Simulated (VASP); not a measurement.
# How long does r²SCAN take for Li3Cd2Pb2?

The system is a crystal of composition Li3Cd2Pb2. A run at the r²SCAN level (7 atoms, 6×6×6 k mesh) needed 47 min in VASP, with 1 MPI rank on an Intel Xeon.

Cell: 7 atoms, space group Fmm2, edges of 6.194, 5.957 and 6.912 Å, angles of 57°, 53.7° and 69.3°, 24.60 Å³ per atom. Single points with forces and stress, computed with VASP 6.6.1. Settings: a 6×6×6 k mesh; no spin polarisation. Each one ran with 1 MPI rank on an Intel Xeon.

| Method | Basis | Gap (eV) | Pressure (GPa) | Largest force (eV/Å) | Wall time |
| --- | --- | --- | --- | --- | --- |
| PBE | PAW (Cd, Li_sv, Pb_d), 750 eV | none | 0.0 | 0.007 | 9.7 min |
| r²SCAN | PAW (Cd, Li_sv, Pb_d), 830 eV | none | −1.0 | 0.074 | 47 min |

No cost ratio is given, since the runs differ in settings. The time of r²SCAN includes a first step with PBE, which took 8.8 min.

Each step of the r²SCAN run was launched with `mpirun -np 1 vasp_std > vasp.out`.

Each time is the wall time of a single run on a shared host, where other jobs can slow it. Results belong to these settings; their convergence is not shown here.
